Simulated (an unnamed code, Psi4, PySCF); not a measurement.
# C3H3NO at 16 levels of theory: results, times and hardware

C3H3NO (SMILES c1cnoc1) has 8 atoms, and is taken here as neutral and with spin multiplicity 1. A run at the CCSD(T)/def2-SVP level (85 basis functions) took 12 s in the unnamed code, on 1 thread of an Intel Xeon 6975P-C (Granite Rapids).

Neighbour distances include: N–O 1.37 Å, C–O 1.33 Å, C–N 1.30 Å, C–C 1.35 to 1.42 Å. Single points, run with the unnamed code. Settings: def2-SVP (85 functions). Hardware for each run: 1 thread of an Intel Xeon 6975P-C (Granite Rapids).

| Method | Energy (hartree) | Correlation energy (hartree) | HOMO–LUMO gap (eV) | Wall time | Notes |
| --- | --- | --- | --- | --- | --- |
| BLYP | −245.78271 | – | 5.31 | 3.0 s |  |
| PBE | −245.57417 | – | 5.36 | 3.0 s |  |
| r²SCAN | −245.71627 | – | 5.70 | 5.1 s |  |
| HF | −244.39663 | – | 13.76 | 1.5 s |  |
| B3LYP | −245.85052 | – | 7.02 | 3.6 s |  |
| HSE06 | −245.56375 | – | 6.71 | 3.9 s |  |
| PBE0 | −245.57578 | – | 7.50 | 3.6 s |  |
| B2PLYP | −245.60739 | – | – | 5.4 s | 5 frozen orbitals |
| MP2 | −245.13293 | −0.73630 | – | 1.8 s | 5 frozen orbitals |
| RPA@PBE0 | −245.39052 | −1.01564 | – | 6.3 s | 5 frozen orbitals |
| CCSD(T) | −245.18527 | −0.78864 | – | 12 s | 5 frozen orbitals |

At the same numerical settings on the same kind of machine, PBE0 took about 1.2 times as long as PBE, and MP2 about 0.61 times. A ratio under one can come from fewer iterations or a quieter host. No ratio to PBE is drawn for some of the others, because of different settings or possibly different loads on the hosts. MP2 gives 93 % of the correlation energy of CCSD(T).

The geometry is the same as above. Single point, run with PySCF 2.14.0. Settings: 6-31G* (76 functions). G₀W₀@r2SCAN result: HOMO–LUMO gap 11.98 eV.

The GW gap is that between quasiparticle levels.

The geometry is the same as above. Single points, computed with Psi4 1.11. Settings: def2-SVP (85 functions).

| Method | Energy (hartree) | Correlation energy (hartree) | HOMO–LUMO gap (eV) | Dipole (D) | Notes |
| --- | --- | --- | --- | --- | --- |
| PBE | −245.57417 | – | 5.36 | 2.71 |  |
| r²SCAN | −245.71628 | – | 5.70 | 2.88 | also forces |
| HF | −244.39663 | – | 13.76 | 3.37 | also forces |
| ωB97M-V | −245.76560 | – | 12.01 | 2.88 |  |
| DSD-PBEP86 | −245.35095 | – | – | – | 5 frozen orbitals; density fitting for correlation |
| MP2 | −245.13293 | −0.73630 | – | – | 5 frozen orbitals |
| MP3 | −245.14562 | −0.74900 | – | – | 5 frozen orbitals |
| CCSD | −245.15417 | −0.75754 | – | – | 5 frozen orbitals |

MP2 gives 97 % of the correlation energy of CCSD.

The CCSD(T)/def2-SVP run was launched with `dft run job.yaml --threads 1 --pin off --max-ram 3480MiB --events-out events.jsonl --progress --plain --runs-dir runs`.

Each time is the wall time of a single run on a host shared with other jobs, which makes it rough. The unnamed code was a development build of December 2026, and later builds may differ in speed. Unless noted, its times include a search for a lower state from other starts. The results hold for the settings shown, and need not be converged.
